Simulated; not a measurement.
# CH3AlMg: results and run times by method

CH3AlMg has 6 atoms, and is taken here as neutral and with spin multiplicity 1. A run at the r²SCAN-D4/def2-SVP level (65 basis functions) finished in 1.1 s, on 2 threads of an Arm Neoverse V1.

Neighbour distances include: Mg–Al 2.81 Å, Al–C 1.96 Å, Mg–C 2.04 Å, Al–H 1.57 to 1.62 Å. Single points, computed with an electronic-structure code. Hardware for each run: 2 threads of an Arm Neoverse V1.
- r²SCAN-D4 (def2-SVP, 65 functions; no search from other starts): 1.1 s; energy −482.02007 hartree
- HF (STO-3G, 26 functions): 0.10 s; energy −475.04761 hartree

No ratio is drawn from the two times, since the runs differ in settings.

The r²SCAN-D4/def2-SVP run was launched with `dft run input.yaml --threads 2 --pin off --max-ram 4350MiB --events-out events.jsonl --progress --plain --runs-dir runs`.

Times are wall-clock times, each measured once on a shared host, where other jobs can slow it. The program was a development build of December 2026, and later builds may differ in speed. Unless noted, its times include a search for a lower state from other starts. Results belong to these settings; their convergence is not shown here.
